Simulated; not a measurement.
# How long does CCSD(T) take for C2H6BN?

C2H6BN has 10 atoms, and is taken here as neutral and with spin multiplicity 1. A run at the CCSD(T)/def2-TZVPP level (208 basis functions) finished in 95 s, on 2 threads of an Arm Neoverse V1.

Neighbour distances: C–N 1.34 Å, B–N 1.47 Å, C–H 1.07 to 1.08 Å, B–H 1.19 Å. Single points, run with an electronic-structure code. Settings: def2-TZVPP (208 functions). Hardware for each run: 2 threads of an Arm Neoverse V1.

| Method | Energy (hartree) | Correlation energy (hartree) | HOMO–LUMO gap (eV) | Wall time | Notes |
| --- | --- | --- | --- | --- | --- |
| PBE-D4 | −159.18343 | – | – | 4.0 s |  |
| r²SCAN-D4 | −159.29680 | – | – | 8.0 s |  |
| B3LYP-D4 | −159.41945 | – | – | 3.2 s |  |
| PBE0-D4 | −159.19615 | – | 2.68 | 3.3 s |  |
| ωB97M-V | −159.30759 | – | – | 11 s |  |
| CCSD(T) | −159.04287 | −0.72783 | – | 95 s | 4 frozen orbitals |

At the same numerical settings on the same kind of machine, r²SCAN-D4 took about 2.0 times as long as PBE-D4, ωB97M-V about 2.7 times and CCSD(T) about 24 times.

The CCSD(T) run was launched with `dft run in.yaml --threads 2 --pin off --events-out ev --progress --plain --max-ram 4352MiB`.

Each time is the wall time of a single run on a shared host, where other jobs can slow it. The times of the program are those of a development build of December 2026. Unless noted, its times include a search for a lower state from other starts. Results belong to these settings; their convergence is not shown here.
